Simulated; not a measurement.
# WNH7F: results and run times by method

WNH7F has 10 atoms, and is taken here as neutral and with spin multiplicity 2. A geometry optimisation at the B3LYP-D4/def2-SVP level (95 basis functions) took 15 s, on 4 threads of an Arm Neoverse V2.

Neighbour distances at the start: W–F 1.88 Å, W–N 1.94 Å, W–H 1.71 to 1.80 Å, N–H 1.05 to 1.07 Å. Geometry optimisation, computed with an electronic-structure code. Settings: def2-SVP (95 functions); unrestricted; core potential. CAM-B3LYP-D4 took 60 s on 4 threads of an Arm Neoverse V2. Result: energy −225.65045 hartree, dipole 1.57 D.

Neighbour distances at the start: W–F 1.89 Å, W–N 1.96 Å, W–H 1.71 to 1.90 Å, N–H 1.01 to 1.02 Å. Geometry optimisation, run with an electronic-structure code. Settings: def2-SVP (95 functions); unrestricted; core potential. B3LYP-D4 took 15 s on 4 threads of an Arm Neoverse V2. Result: energy −225.78787 hartree, dipole 3.67 D.

The B3LYP-D4 run was launched with `dft run input.yaml --threads 4 --pin off --max-ram 5120MiB --backend cpu --events-out ev --progress --plain --runs-dir out`.

Each time is the wall time of a single run on a shared host, where other jobs can slow it. The times of the program are those of a development build of December 2026. Unless noted, its times include a search for a lower state from other starts. The results hold for the settings shown, and need not be converged.
